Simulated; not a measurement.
MoH2SO3 at 2 levels of theory: results, times and hardware

MoH2SO3 has 7 atoms, and is taken here with a charge of −1 and with spin multiplicity 2. A run at the PBE0/def2-TZVPD level (224 basis functions) took 9.0 s, on 2 threads of an Arm Neoverse V1. Every run below took under five minutes.

Neighbour distances: Mo–S 2.12 Å, Mo–O 1.67 to 1.86 Å, O–H 0.96 Å. Single point, computed with an electronic-structure code. Settings: def2-TZVPD (224 functions); unrestricted; no search from other starts; core potential. PBE0 took 9.0 s on 2 threads of an Arm Neoverse V1. Result: energy −693.21562 hartree.

Another geometry was used too. Neighbour distances: Mo–S 2.11 Å, Mo–O 1.67 to 1.87 Å, O–H 0.96 Å. Single point with forces, computed with an electronic-structure code. Settings: def2-mTZVP (133 functions); restricted open-shell; core potential. ωB97 took 2.1 min on 4 threads of an Arm Neoverse V1. Result: energy −693.46783 hartree.

The PBE0/def2-TZVPD run was launched with:
    dft run input.yaml --threads 2 --pin off --max-ram 5220MiB --events-out events.jsonl --progress --plain --runs-dir runs

Times are wall-clock times, each measured once on a host shared with other jobs, which makes it rough. The program was a development build of December 2026, and later builds may differ in speed. Unless noted, its times include a search for a lower state from other starts. Results belong to these settings; their convergence is not shown here.
